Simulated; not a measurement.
Timings for C3H2F4O: HF and r²SCAN

C3H2F4O (SMILES FC(F)C1(F)OC1F) has 10 atoms, and is taken here as neutral and with spin multiplicity 1. A run at the r²SCAN-D4/def2-SVP level (122 basis functions) finished in 2.1 s, on 2 threads of an Arm Neoverse V2. Every run below took under ten seconds.

Neighbour distances: C–F 1.34 to 1.35 Å, C–O 1.38 to 1.39 Å, C–C 1.47 to 1.52 Å, C–H 1.09 to 1.10 Å. Single points, computed with an electronic-structure code. Each run used 2 threads of an Arm Neoverse V2.

Method     Basis                     Energy (hartree)  Wall time  Notes
r²SCAN-D4  def2-SVP (122 functions)  −589.34672        2.1 s      no search from other starts
HF         STO-3G (42 functions)     −579.32168        0.20 s

No cost ratio is given, since the runs differ in settings.

The r²SCAN-D4/def2-SVP run was launched with:
    dft run input.yaml --threads 2 --pin off --max-ram 4350MiB --events-out events.jsonl --progress --plain --runs-dir runs

Each time is the wall time of a single run on a shared host, where other jobs can slow it. The times of the program are those of a development build of December 2026. Unless noted, its times include a search for a lower state from other starts. The results hold for the settings shown, and need not be converged.
